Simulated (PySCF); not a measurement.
# How long does B3LYP take for C2N2Tl?

C2N2Tl has 5 atoms, and is taken here with a charge of −1 and with spin multiplicity 1. A run at the B3LYP level (82 basis functions) finished in 2.3 s in PySCF, on 2 threads of an Arm Neoverse V1, building on an earlier run. Every run below took under ten seconds.

Neighbour distances: Tl–N 2.41 Å, C–N 1.18 Å. Single points with forces, computed with PySCF 2.14.0. Settings: Tl def2-SVP with ECP60, N def2-SVP, C def2-SVP (82 functions); density fitting; started from an earlier run. Each one ran with 2 threads of an Arm Neoverse V1.

| Method | Energy (hartree) | HOMO–LUMO gap (eV) | Wall time |
| --- | --- | --- | --- |
| revPBE | −358.16221 | 3.11 | 2.6 s |
| M06-L | −358.21560 | 3.63 | 3.8 s |
| B3LYP | −358.19153 | 4.60 | 2.3 s |
| PBE0 | −357.89794 | 5.07 | 2.2 s |

No ratio to revPBE is drawn for M06-L, B3LYP or PBE0, because of a start from an earlier run.

The B3LYP run was launched with `OMP_NUM_THREADS=2 python run.py`.

Each time is the wall time of a single run on a host shared with other jobs, which makes it rough. Results belong to these settings; their convergence is not shown here.
